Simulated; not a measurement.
# C4H6OS2: results and run times by method

C4H6OS2 (SMILES O=CCC(=S)CS) has 13 atoms, and is taken here as neutral and with spin multiplicity 1. A run at the CCSD(T)/def2-SVP level (136 basis functions) needed 19 s, on 4 threads of an Arm Neoverse V2.

Neighbour distances include: C–S 1.63 to 1.84 Å, C–O 1.20 Å, C–C 1.50 to 1.52 Å, S–H 1.35 Å. Single points, computed with an electronic-structure code. Hardware for each run: 4 threads of an Arm Neoverse V2.
- MP2 (def2-TZVPP, 323 functions; 15 frozen orbitals): 8.4 s; energy −1026.19701 hartree, correlation energy −1.23079 hartree
- CCSD(T) (def2-SVP, 136 functions; 15 frozen orbitals): 19 s; energy −1025.50880 hartree, correlation energy −1.08178 hartree

No ratio is drawn from the two times, since the runs differ in settings.

Another geometry was used too. Neighbour distances include: C–S 1.62 to 1.84 Å, C–O 1.20 Å, C–C 1.48 to 1.52 Å, S–H 1.33 Å. Single point, computed with an electronic-structure code. Settings: def2-SVP (136 functions); no search from other starts. r²SCAN-D4 took 1.7 s on 4 threads of an Arm Neoverse V2. Result: energy −1027.00862 hartree.

The CCSD(T)/def2-SVP run was launched with `dft run input.yaml --threads 4 --pin off --max-ram 7830MiB --events-out events.jsonl --progress --plain --runs-dir runs`.

Each time is the wall time of a single run on a host shared with other jobs, which makes it rough. The times of the program are those of a development build of December 2026. Unless noted, its times include a search for a lower state from other starts. Results belong to these settings; their convergence is not shown here.
